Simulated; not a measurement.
# How long does r²SCAN take for CH2FNa?

CH2FNa has 5 atoms, and is taken here as neutral and with spin multiplicity 1. A run at the r²SCAN-D4/def2-SVP level (53 basis functions) finished in 1.1 s, on 1 thread of an Arm Neoverse V2. Every run below took under ten seconds.

Neighbour distances: Na–C 2.38 Å, C–F 1.38 Å. No bond of normal length joins CFNa, H and H, which come within 0.80 Å. Single points, computed with an electronic-structure code. Hardware for each run: 1 thread of an Arm Neoverse V2.
- r²SCAN-D4 (def2-SVP, 53 functions; no search from other starts): 1.1 s; energy −300.96135 hartree
- HF (STO-3G, 21 functions): 0.06 s; energy −296.18799 hartree

No ratio is drawn from the two times, since the runs differ in settings.

The r²SCAN-D4/def2-SVP run was launched with `dft run input.yaml --threads 1 --pin off --max-ram 2610MiB --events-out events.jsonl --progress --plain --runs-dir runs`.

Times are wall-clock times, each measured once on a shared host, where other jobs can slow it. The program was a development build of December 2026, and later builds may differ in speed. Unless noted, its times include a search for a lower state from other starts. Results belong to these settings; their convergence is not shown here.
